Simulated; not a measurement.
What PBE and CCSD(T) cost for SiH2OBr

SiH2OBr has 5 atoms, and is taken here with a charge of +1 and with spin multiplicity 1. A run at the CCSD(T)/def2-TZVPP level (149 basis functions) finished in 23 s, on 2 threads of an Intel Xeon Platinum 8259CL (Cascade Lake). Every run below took under a minute.

Neighbour distances: Si–Br 2.17 Å, Si–O 1.91 Å, O–H 0.97 Å. Single points, run with an electronic-structure code. Settings: def2-TZVPP (149 functions). Each run used 2 threads of an Intel Xeon Platinum 8259CL (Cascade Lake).

Method     Energy (hartree)  Correlation energy (hartree)  HOMO–LUMO gap (eV)  Wall time  Notes
PBE-D4     −2939.26779       –                             –                   1.8 s
r²SCAN-D4  −2939.79341       –                             –                   2.8 s
B3LYP-D4   −2939.93080       –                             –                   3.1 s
PBE0-D4    −2939.37818       –                             5.48                3.4 s
ωB97M-V    −2939.69614       –                             –                   8.5 s
CCSD(T)    −2937.85217       −0.65194                      –                   23 s       15 frozen orbitals

With matching settings and hardware, r²SCAN-D4 took about 1.6 times as long as PBE-D4, ωB97M-V about 4.7 times and CCSD(T) about 13 times.

The CCSD(T) run was launched with:
    dft run in.yaml --threads 2 --pin off --events-out ev --progress --plain --max-ram 4352MiB

Times are wall-clock times, each measured once on a shared host, where other jobs can slow it. The times of the program are those of a development build of December 2026. Unless noted, its times include a search for a lower state from other starts. The results hold for the settings shown, and need not be converged.
